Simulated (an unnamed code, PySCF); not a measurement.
# What PBE and CCSD(T) cost for C3H4N2

C3H4N2 (SMILES c1cn[nH]c1) has 9 atoms, and is taken here as neutral and with spin multiplicity 1. A run at the CCSD(T)/cc-pVDZ level (90 basis functions) needed 23 s in the unnamed code, on 1 thread of an Arm Neoverse V2.

Neighbour distances include: N–N 1.33 Å, C–N 1.32 to 1.35 Å, C–C 1.37 to 1.41 Å, N–H 1.00 Å. Single points, run with the unnamed code. Each one ran with 1 thread of an Arm Neoverse V2.

| Method | Basis | Energy (hartree) | Correlation energy (hartree) | HOMO–LUMO gap (eV) | Wall time | Notes |
| --- | --- | --- | --- | --- | --- | --- |
| BLYP | cc-pVDZ (90 functions) | −226.13135 | – | 5.66 | 5.4 s |  |
| PBE | cc-pVDZ (90 functions) | −225.94675 | – | 5.72 | 5.4 s |  |
| r²SCAN | cc-pVDZ (90 functions) | −226.09492 | – | 6.09 | 11 s |  |
| HF | cc-pVDZ (90 functions) | −224.81513 | – | 14.08 | 2.3 s |  |
| HSE06 | cc-pVDZ (90 functions) | −225.94928 | – | 7.07 | 6.9 s |  |
| PBE0 | cc-pVDZ (90 functions) | −225.96091 | – | 7.86 | 6.3 s |  |
| ωB97M-V | cc-pVDZ (90 functions) | −226.13441 | – | 12.32 | 58 s |  |
| B2PLYP | cc-pVDZ (90 functions) | −225.98426 | – | – | 9.9 s | 5 frozen orbitals |
| MP2 | cc-pVDZ (90 functions) | −225.53962 | −0.72450 | – | 2.7 s | 5 frozen orbitals |
| RPA@PBE0 | cc-pVDZ (90 functions) | −225.79346 | −0.99690 | – | 11 s | 5 frozen orbitals |
| CCSD(T) | cc-pVDZ (90 functions) | −225.59261 | −0.77749 | – | 23 s | 5 frozen orbitals |
| CCSDT | STO-3G (29 functions) | −222.31576 | −0.34363 | – | 2.3 s | 5 frozen orbitals |
| CCSDT(Q) | STO-3G (29 functions) | −222.31676 | −0.34462 | – | 3.9 s | 5 frozen orbitals |

On like hardware and at like settings, B2PLYP/cc-pVDZ took about 1.8 times as long as PBE/cc-pVDZ, MP2/cc-pVDZ about 0.50 times and RPA@PBE0/cc-pVDZ about 2.0 times. A ratio under one can come from fewer iterations or a quieter host. No ratio to PBE/cc-pVDZ is drawn for CCSD(T)/cc-pVDZ, CCSDT/STO-3G or CCSDT(Q)/STO-3G, since the runs differ in settings. MP2/cc-pVDZ gives 93 % of the correlation energy of CCSD(T)/cc-pVDZ.

Another geometry was used too. Neighbour distances include: N–N 1.33 Å, C–N 1.33 to 1.35 Å, C–C 1.38 to 1.41 Å, N–H 1.01 Å. Single points, run with PySCF 2.14.0 (with in-house routines). Settings: def2-TZVP (179 functions); density fitting.

| Method | Energy (hartree) | HOMO–LUMO gap (eV) | Dipole (D) |
| --- | --- | --- | --- |
| BP86-D3(BJ) | −226.30407 | 5.60 | 2.24 |
| r²SCAN-D3(BJ) | −226.16361 | 5.97 | 2.27 |
| HF | −224.87863 | 13.11 | 2.42 |
| PBE0-D3(BJ) | −226.03225 | 7.69 | 2.29 |

No ratio to BP86-D3(BJ) is drawn for r²SCAN-D3(BJ) or PBE0-D3(BJ), because of different hardware or settings or possibly different loads on the hosts.

The CCSD(T)/cc-pVDZ run was launched with `dft run run.yaml --threads 1 --pin off --max-ram 3480MiB --events-out events.jsonl --progress --plain --runs-dir runs`.

Times are wall-clock times, each measured once on a host shared with other jobs, which makes it rough. The unnamed code was a development build of December 2026, and later builds may differ in speed. Unless noted, its times include a search for a lower state from other starts. The results hold for the settings shown, and need not be converged.
